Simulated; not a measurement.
# What PBE and r²SCAN cost for BeCo

The system is a crystal of composition BeCo. A relaxation of cell and atoms at the r²SCAN level (2 atoms, 8×8×8 k mesh) finished in 8.6 s, on 1 thread of an AMD EPYC 9R45 (Zen 5). Every run below took under ten seconds.

Starting cell: 2 atoms, space group Fm-3m, edges of 2.934 Å, angles of 60°, 8.93 Å³ per atom. Relaxations of cell and atoms, computed with an electronic-structure code. Further output: populations. Settings: an 8×8×8 k mesh; spin-polarised.
- PBE (plane waves to 420 eV with PAW): 4.2 s on 1 thread of an Intel Xeon 6975P-C (Granite Rapids); relaxed volume 9.69 Å³/atom, no gap, net moment 0.73 μB
- r²SCAN (plane waves to 500 eV with PAW): 8.6 s on 1 thread of an AMD EPYC 9R45 (Zen 5); relaxed volume 9.69 Å³/atom, no gap, net moment 1.19 μB

No cost ratio is given, since the runs differ in hardware and settings.

The r²SCAN run was launched with `dft run input.yaml --threads 1 --pin off --max-ram 3072MiB --backend cpu --events-out ev --progress --plain --runs-dir out`.

Each time is the wall time of a single run on a shared host, where other jobs can slow it. The program was a development build of December 2026, and later builds may differ in speed. Some runs may not have reached the lowest state. The results hold for the settings shown, and need not be converged.
